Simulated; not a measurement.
# Timings for C2H7BOS: PBE, CCSD(T) and more

C2H7BOS has 12 atoms, and is taken here as neutral and with spin multiplicity 1. A run at the CCSD(T)/def2-TZVPP level (264 basis functions) needed 92 s, on 8 threads of an Arm Neoverse V1. Every run below took under five minutes.

Neighbour distances include: C–O 1.50 Å, B–O 1.34 Å, B–C 1.51 to 1.54 Å, S–H 1.34 Å. No bond of normal length joins C2H5BO and H2S, which come within 2.39 Å. The geometry need not be a minimum. Single points, run with an electronic-structure code. Each one ran with 8 threads of an Arm Neoverse V1.

| Method | Basis | Energy (hartree) | Correlation energy (hartree) | HOMO–LUMO gap (eV) | Wall time | Notes |
| --- | --- | --- | --- | --- | --- | --- |
| LDA | def2-TZVPP (264 functions) | −575.81364 | – | – | 0.75 s |  |
| PBE-D4 | def2-TZVPP (264 functions) | −578.37673 | – | – | 1.1 s |  |
| B97M-V | def2-TZVPP (264 functions) | −578.66895 | – | – | 4.5 s |  |
| r²SCAN-D4 | def2-TZVPP (264 functions) | −578.64535 | – | – | 2.3 s |  |
| HF | STO-3G (36 functions) | −570.25486 | – | – | 0.10 s |  |
| B3LYP-D4 | def2-TZVPP (264 functions) | −578.81926 | – | – | 1.4 s |  |
| PBE0-D4 | def2-TZVPP (264 functions) | −578.42616 | – | 7.59 | 1.6 s |  |
| ωB97M-V | def2-TZVPP (264 functions) | −578.66996 | – | – | 4.2 s |  |
| PBE-QIDH | def2-TZVPP (264 functions) | −578.30725 | – | – | 3.0 s | 9 frozen orbitals |
| MP2 | def2-QZVPP (508 functions) | −577.92369 | −0.93106 | – | 12 s | 9 frozen orbitals |
| RPA@PBE | def2-TZVPP (264 functions) | −578.36477 | −1.44507 | – | 3.1 s | 9 frozen orbitals |
| CCSD(T) | def2-TZVPP (264 functions) | −577.92940 | −0.95663 | – | 92 s | 9 frozen orbitals |

At the same numerical settings on the same kind of machine, PBE-QIDH/def2-TZVPP took about 2.6 times as long as PBE-D4/def2-TZVPP, RPA@PBE/def2-TZVPP about 2.7 times and CCSD(T)/def2-TZVPP about 80 times. No ratio to PBE-D4/def2-TZVPP is drawn for MP2/def2-QZVPP, since the runs differ in settings.

The CCSD(T)/def2-TZVPP run was launched with `dft run in.yaml --threads 8 --pin off --events-out ev --progress --plain --max-ram 19148MiB`.

Each time is the wall time of a single run on a shared host, where other jobs can slow it. The times of the program are those of a development build of December 2026. Unless noted, its times include a search for a lower state from other starts. Results belong to these settings; their convergence is not shown here.
